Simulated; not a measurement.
# CH6B3N5: results and run times by method

CH6B3N5 (SMILES N#CB1NBN(N)BN1) has 15 atoms, and is taken here as neutral and with spin multiplicity 1. A run at the CCSD(T)/def2-SVP level (156 basis functions) finished in 4.1 min, on 2 threads of an AMD EPYC (Zen 3). Every run below took under five minutes.

Neighbour distances include: N–N 1.42 Å, C–N 1.16 Å, B–N 1.42 to 1.43 Å, B–C 1.56 Å. Single points, run with an electronic-structure code. Each run used 2 threads of an AMD EPYC (Zen 3).
- MP2 (def2-TZVPP, 363 functions; 9 frozen orbitals): 53 s; energy −389.47444 hartree, correlation energy −1.43387 hartree
- CCSD(T) (def2-SVP, 156 functions; 9 frozen orbitals): 4.1 min; energy −388.86703 hartree, correlation energy −1.26667 hartree

No cost ratio is given, since the runs differ in settings.

Another geometry was used too. Neighbour distances include: N–N 1.42 Å, C–N 1.15 Å, B–N 1.41 to 1.42 Å, B–C 1.53 Å. Single point, computed with an electronic-structure code. Settings: def2-SVP (156 functions); no search from other starts. r²SCAN-D4 took 6.6 s on 2 threads of an AMD EPYC (Zen 3). Result: energy −389.72114 hartree, HOMO–LUMO gap 3.64 eV.

The CCSD(T)/def2-SVP run was launched with `dft run input.yaml --threads 2 --pin off --max-ram 5220MiB --events-out events.jsonl --progress --plain --runs-dir runs`.

Times are wall-clock times, each measured once on a shared host, where other jobs can slow it. The program was a development build of December 2026, and later builds may differ in speed. Unless noted, its times include a search for a lower state from other starts. Results belong to these settings; their convergence is not shown here.
